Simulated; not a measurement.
The cost of calculations on In64GeP63

The system is a supercell of composition In64GeP63 with a charge of −1 per cell. A run at the HSE06 level (128 atoms, 1×1×1 shifted k mesh) finished in 89 s, on one NVIDIA H100 GPU and 4 threads of an AMD EPYC 7R13 (Zen 3), building on an earlier run.

Cell: 128 atoms, edges of 16.711 Å, angles of 60°, 25.78 Å³ per atom. Single points with forces, run with an electronic-structure code. Settings: no spin polarisation. Hardware for each run: one NVIDIA H100 GPU and 4 threads of an AMD EPYC 7R13 (Zen 3).

Method  Basis                         k mesh         Gap (eV)  Largest force (eV/Å)  Wall time  Notes
PBE     PAW (an earlier set), 420 eV  2×2×2 shifted  1.00      0.043                 49 s       started from an earlier run; also populations and analysis of states
r²SCAN  PAW (an earlier set), 500 eV  2×2×2 shifted  1.35      0.090                 18 s
HSE06   PAW (an earlier set), 420 eV  1×1×1 shifted  –         0.056                 89 s       started from an earlier run; also populations and analysis of states

No ratio to PBE is drawn for r²SCAN or HSE06, since the runs differ in settings. At one k point in this cell, the results of HSE06 may be off.

Times are wall-clock times, each measured once on a shared host, where other jobs can slow it. Other jobs may have used the GPU too. The program was a development build of December 2026, and later builds may differ in speed. Gaps lie between the cell's highest filled and lowest empty level on the k mesh. Results belong to these settings; their convergence is not shown here.
